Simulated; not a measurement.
# The cost of calculations on NaNO2

The system is a crystal of composition NaNO2. A run at the r²SCAN level (4 atoms, 8×8×8 k mesh) finished in 25 s, on 1 thread of an Intel Xeon Platinum 8259CL (Cascade Lake), building on an earlier run.

Cell: 4 atoms, space group Imm2, edges of 4.327 Å, angles of 130°, 101.5° and 99.1°, 14.06 Å³ per atom. Single points, run with an electronic-structure code. Settings: an 8×8×8 k mesh; no spin polarisation. Hardware for each run: 1 thread of an Intel Xeon Platinum 8259CL (Cascade Lake).

| Method | Basis | Gap (eV) | Pressure (GPa) | Largest force (eV/Å) | Wall time | Notes |
| --- | --- | --- | --- | --- | --- | --- |
| PBE | PAW, 420 eV | 2.53 | 0.0 | 0.001 | 2.1 min | also forces, stress, bands on a path, DOS, Bader charges, populations and fields on a grid |
| PBEsol | PAW, 420 eV | 2.49 | −2.2 | 0.420 | 2.2 min | also forces, stress, bands on a path, DOS, Bader charges and populations |
| r²SCAN | PAW, 500 eV | 2.93 | – | – | 25 s | started from an earlier run; also analysis of states |

No ratio to PBE is drawn for r²SCAN, since the runs differ in settings.

The r²SCAN run was launched with `dft run input.yaml --threads 1 --pin off --max-ram 2560MiB --backend cpu --events-out ev --progress --plain --runs-dir out`.

Each time is the wall time of a single run on a shared host, where other jobs can slow it. The program was a development build of December 2026, and later builds may differ in speed. Gaps are read on the k mesh, which can miss the band edges. The results hold for the settings shown, and need not be converged.
